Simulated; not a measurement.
C3H7Cu at 9 levels of theory: results, times and hardware

C3H7Cu has 11 atoms, and is taken here as neutral and with spin multiplicity 1. A run at the CCSD(T)/def2-TZVP level (180 basis functions) finished in 58 s, on 4 threads of an Arm Neoverse V1, building on an earlier run. Every run below took under a minute.

Neighbour distances: Cu–C 1.92 to 2.09 Å, C–C 1.38 Å, C–H 1.10 to 1.11 Å. Single points, run with an electronic-structure code. Settings: no search from other starts. Each run used 4 threads of an Arm Neoverse V1.

Method     Basis                      Energy (hartree)  Correlation energy (hartree)  HOMO–LUMO gap (eV)  Wall time  Notes
PBE-D4     def2-TZVP (180 functions)  −1758.67631       –                             2.47                2.8 s      started from an earlier run
r²SCAN-D4  def2-TZVP (180 functions)  −1758.99308       –                             2.70                4.8 s      started from an earlier run
HF         6-31G (68 functions)       −1756.20423       –                             10.01               0.90 s
LC-ωPBE    def2-TZVP (180 functions)  −1758.78695       –                             9.33                3.1 s      started from an earlier run
ωB97M-V    def2-TZVP (180 functions)  −1758.90388       –                             8.72                11 s       started from an earlier run
ωB97X-V    def2-TZVP (180 functions)  −1758.87242       –                             8.87                7.5 s      started from an earlier run
B2PLYP     def2-TZVP (180 functions)  −1758.65350       –                             –                   6.0 s      12 frozen orbitals; started from an earlier run
RPA@PBE    def2-TZVP (180 functions)  −1757.95669       −1.44497                      –                   4.1 s      12 frozen orbitals; started from an earlier run
CCSD(T)    def2-TZVP (180 functions)  −1757.58877       −1.00159                      –                   58 s       12 frozen orbitals; started from an earlier run

No ratio to PBE-D4/def2-TZVP is drawn for the higher levels, because of a start from an earlier run.

The CCSD(T)/def2-TZVP run was launched with:
    dft run in.yaml --threads 4 --pin off --events-out ev --progress --plain --max-ram 3916MiB

Times are wall-clock times, each measured once on a shared host, where other jobs can slow it. The times of the program are those of a development build of December 2026. Results belong to these settings; their convergence is not shown here.
